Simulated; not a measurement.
# How long does HSE06 take for MgGeAs2?

The system is a crystal of composition MgGeAs2. A run at the HSE06 level (8 atoms, 4×2×4 k mesh) needed 2.0 min, on one NVIDIA H100 GPU and 2 threads of an AMD EPYC 7R13 (Zen 3). Every run below took under five minutes.

Cell: 8 atoms, space group Pmn2_1, edges of 4.111, 8.367 and 5.807 Å, angles of 90°, 24.97 Å³ per atom. Single points with forces, stress and bands on a path, run with an electronic-structure code. Settings: no spin polarisation.

| Method | Basis | k mesh | Gap (eV) | Pressure (GPa) | Largest force (eV/Å) | Wall time | Hardware | Notes |
| --- | --- | --- | --- | --- | --- | --- | --- | --- |
| PBE | PAW, 420 eV | 6×4×4 | none | 2.0 | 0.233 | 39 s | 2 threads, AMD EPYC 7R13 (Zen 3) |  |
| r²SCAN | PAW, 500 eV | 6×4×4 | none | 0.0 | 0.003 | 39 s | 2 threads, AMD EPYC 7R13 (Zen 3) | also fields on a grid |
| HSE06 | PAW, 420 eV | 4×2×4 | 0.26 | 0.1 | 0.083 | 2.0 min | 1 × NVIDIA H100 + 2 threads, AMD EPYC 7R13 (Zen 3) |  |

No ratio to PBE is drawn for r²SCAN or HSE06, since the runs differ in hardware or settings.

Starting cell: 8 atoms, space group Pmn2_1, edges of 4.105, 8.367 and 5.795 Å, angles of 90°, 24.88 Å³ per atom. Relaxation of cell and atoms, run with an electronic-structure code. Settings: plane waves to 500 eV with PAW; a 6×4×4 k mesh; no spin polarisation. r²SCAN+rVV10 took 2.1 min on 2 threads of an AMD EPYC 7R13 (Zen 3). Result: relaxed volume 24.69 Å³/atom, no gap.

The r²SCAN+rVV10 run was launched with `dft run input.yaml --threads 2 --pin off --max-ram 20275MiB --backend cpu --events-out ev --progress --plain --runs-dir out`.

Each time is the wall time of a single run on a host shared with other jobs, which makes it rough. Other jobs may have used the GPU too. The program was a development build of December 2026, and later builds may differ in speed. Gaps are read on the k mesh, which can miss the band edges. The results hold for the settings shown, and need not be converged.
